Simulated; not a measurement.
# C2H2AlF2I: results and run times by method

C2H2AlF2I has 8 atoms, and is taken here as neutral and with spin multiplicity 1. A geometry optimisation at the B3LYP-D4/def2-SVP level (110 basis functions) finished in 69 s, on 1 thread of an Arm Neoverse V1. Every run below took under five minutes.

Neighbour distances at the start include: Al–I 2.49 Å, Al–C 1.96 Å, C–F 1.33 to 1.36 Å, C–C 1.36 Å. Geometry optimisations, run with an electronic-structure code. Settings: def2-SVP (110 functions); core potential.

| Method | Energy (hartree) | Dipole (D) | Wall time | Hardware |
| --- | --- | --- | --- | --- |
| PBE-D4 | −816.52976 | 0.69 | 30 s | 1 thread, Arm Neoverse V1 |
| HF | −814.07110 | 1.35 | 34 s | 1 thread, Arm Neoverse V2 |
| B3LYP-D4 | −817.08205 | 0.96 | 69 s | 1 thread, Arm Neoverse V1 |

No ratio to PBE-D4 is drawn for B3LYP-D4, because of possibly different numbers of steps.

The B3LYP-D4 run was launched with `dft run input.yaml --threads 1 --pin off --max-ram 2560MiB --backend cpu --events-out ev --progress --plain --runs-dir out`.

Each time is the wall time of a single run on a host shared with other jobs, which makes it rough. The times of the program are those of a development build of December 2026. Unless noted, its times include a search for a lower state from other starts. The results hold for the settings shown, and need not be converged.
